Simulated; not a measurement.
# Timings for CH7NSi2: HF and r²SCAN

CH7NSi2 (SMILES [SiH3]N1C[SiH2]1) has 11 atoms, and is taken here as neutral and with spin multiplicity 1. A run at the r²SCAN-D4/def2-SVP level (99 basis functions) finished in 2.8 s, on 2 threads of an Intel Xeon Platinum 8375C (Ice Lake). Every run below took under ten seconds.

Neighbour distances include: Si–N 1.72 Å, Si–C 1.87 Å, C–N 1.48 Å, Si–H 1.45 to 1.47 Å. Single points, run with an electronic-structure code. Each one ran with 2 threads of an Intel Xeon Platinum 8375C (Ice Lake).
- r²SCAN-D4 (def2-SVP, 99 functions; no search from other starts): 2.8 s; energy −675.65900 hartree
- HF (STO-3G, 35 functions): 0.39 s; energy −666.39045 hartree

No cost ratio is given, since the runs differ in settings.

The r²SCAN-D4/def2-SVP run was launched with `dft run input.yaml --threads 2 --pin off --max-ram 4350MiB --events-out events.jsonl --progress --plain --runs-dir runs`.

Each time is the wall time of a single run on a host shared with other jobs, which makes it rough. The times of the program are those of a development build of December 2026. Unless noted, its times include a search for a lower state from other starts. The results hold for the settings shown, and need not be converged.
